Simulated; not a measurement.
C5H3NO3: results and run times by method

C5H3NO3 (SMILES O=CC(=O)c1cnco1) has 12 atoms, and is taken here as neutral and with spin multiplicity 1. A run at the CCSD(T)/def2-SVP level (141 basis functions) took 64 s, on 4 threads of an Arm Neoverse N1. Every run below took under five minutes.

Neighbour distances: C–O 1.20 to 1.37 Å, C–N 1.30 to 1.37 Å, C–C 1.38 to 1.54 Å, C–H 1.09 to 1.12 Å. Single points, run with an electronic-structure code. Hardware for each run: 4 threads of an Arm Neoverse N1.

Method   Basis                       Energy (hartree)  Correlation energy (hartree)  Wall time  Notes
MP2      def2-TZVPP (321 functions)  −471.90935        −1.64568                      18 s       9 frozen orbitals
CCSD(T)  def2-SVP (141 functions)    −471.12566        −1.41375                      64 s       9 frozen orbitals

No ratio is drawn from the two times, since the runs differ in settings.

Another geometry was used too. Neighbour distances: C–O 1.20 to 1.36 Å, C–N 1.30 to 1.35 Å, C–C 1.38 to 1.53 Å, C–H 1.07 to 1.10 Å. Single point, computed with an electronic-structure code. Settings: def2-SVP (141 functions); no search from other starts. r²SCAN-D4 took 3.3 s on 4 threads of an Arm Neoverse N1. Result: energy −472.11677 hartree.

The CCSD(T)/def2-SVP run was launched with:
    dft run input.yaml --threads 4 --pin off --max-ram 7830MiB --events-out events.jsonl --progress --plain --runs-dir runs

Each time is the wall time of a single run on a host shared with other jobs, which makes it rough. The times of the program are those of a development build of December 2026. Unless noted, its times include a search for a lower state from other starts. Results belong to these settings; their convergence is not shown here.
